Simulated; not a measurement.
What PBE and CCSD(T) cost for CH2B2Cl

CH2B2Cl has 6 atoms, and is taken here with a charge of −1 and with spin multiplicity 1. A run at the CCSD(T)/def2-TZVPPD level (196 basis functions) took 49 s, on 2 threads of an Arm Neoverse V1. Every run below took under a minute.

Neighbour distances: B–C 1.35 to 1.43 Å, Cl–H 1.28 Å, B–H 1.18 Å. No bond of normal length joins HCl and CHB2, which come within 3.46 Å. Single points, run with an electronic-structure code. Settings: def2-TZVPPD (196 functions). Hardware for each run: 2 threads of an Arm Neoverse V1.

Method     Energy (hartree)  Correlation energy (hartree)  HOMO–LUMO gap (eV)  Wall time  Notes
PBE-D4     −548.82656        –                             –                   2.6 s
r²SCAN-D4  −549.05384        –                             –                   4.2 s
B3LYP-D4   −549.18694        –                             –                   3.3 s
PBE0-D4    −548.86983        –                             2.96                2.8 s
ωB97M-V    −549.08420        –                             –                   10 s
CCSD(T)    −548.43739        −0.61919                      –                   49 s       8 frozen orbitals

On like hardware and at like settings, r²SCAN-D4 took about 1.6 times as long as PBE-D4, ωB97M-V about 3.9 times and CCSD(T) about 19 times.

The CCSD(T) run was launched with:
    dft run in.yaml --threads 2 --pin off --events-out ev --progress --plain --max-ram 4352MiB

Each time is the wall time of a single run on a host shared with other jobs, which makes it rough. The program was a development build of December 2026, and later builds may differ in speed. Unless noted, its times include a search for a lower state from other starts. Results belong to these settings; their convergence is not shown here.
